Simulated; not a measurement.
BNH3O2F: results and run times by method

BNH3O2F (SMILES NO.O=BF) has 8 atoms, and is taken here as neutral and with spin multiplicity 1. A run at the r²SCAN-D4/def2-SVP level (85 basis functions) needed 4.2 s, on 1 thread of an AMD EPYC (Zen 3). Every run below took under ten seconds.

Neighbour distances include: N–O 1.44 Å, B–F 1.30 Å, B–O 1.20 Å, O–H 0.97 Å. No bond of normal length joins BOF and NH3O, which come within 2.19 Å. Single points, run with an electronic-structure code. Hardware for each run: 1 thread of an AMD EPYC (Zen 3).

Method     Basis                    Energy (hartree)  Wall time  Notes
r²SCAN-D4  def2-SVP (85 functions)  −331.30721        4.2 s      no search from other starts
HF         STO-3G (28 functions)    −325.59853        0.43 s

No cost ratio is given, since the runs differ in settings.

The r²SCAN-D4/def2-SVP run was launched with:
    dft run input.yaml --threads 1 --pin off --max-ram 2610MiB --events-out events.jsonl --progress --plain --runs-dir runs

Each time is the wall time of a single run on a host shared with other jobs, which makes it rough. The times of the program are those of a development build of December 2026. Unless noted, its times include a search for a lower state from other starts. Results belong to these settings; their convergence is not shown here.
